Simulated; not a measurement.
RbF2: results and run times by method

RbF2 has 3 atoms, and is taken here with a charge of −1 and with spin multiplicity 3, which need not be its ground state. A run at the CCSD(T)/def2-TZVPPD level (120 basis functions) finished in 25 s, on 4 threads of an Intel Xeon at 2.5 GHz, building on an earlier run.

Neighbour distances: Rb–F 2.52 Å. Single points, run with an electronic-structure code. Settings: unrestricted; no search from other starts; core potential; started from an earlier run. Hardware for each run: 4 threads of an Intel Xeon at 2.5 GHz.

Method      Basis                        Energy (hartree)  Correlation energy (hartree)  Wall time  Notes
BLYP-D4     def2-TZVPD (113 functions)   −223.82644        –                             7.5 s
PBE-D4      def2-TZVPD (113 functions)   −223.67677        –                             3.2 s
r²SCAN-D4   def2-TZVPD (113 functions)   −223.78400        –                             10 s
HSE06-D4    def2-TZVPD (113 functions)   −223.63628        –                             11 s
r²SCANh-D4  def2-TZVPD (113 functions)   −223.75705        –                             13 s
ωB97M-V     def2-TZVPD (113 functions)   −223.69904        –                             26 s
MP2         def2-TZVPD (113 functions)   −223.27875        −0.55569                      4.4 s      2 frozen orbitals
RPA@PBE     def2-TZVPD (113 functions)   −223.63574        −1.01018                      4.1 s      2 frozen orbitals
CCSD(T)     def2-TZVPPD (120 functions)  −223.34196        −0.61865                      25 s       2 frozen orbitals

No ratio to PBE-D4/def2-TZVPD is drawn for the higher levels, because of different settings or a start from an earlier run. The highest filled level lies above zero in at least one run, where the extra charge is then held only by the finite basis.

The CCSD(T)/def2-TZVPPD run was launched with:
    dft run in.yaml --threads 4 --pin off --events-out ev --progress --plain --max-ram 3916MiB

Each time is the wall time of a single run on a host shared with other jobs, which makes it rough. The times of the program are those of a development build of December 2026. The results hold for the settings shown, and need not be converged.
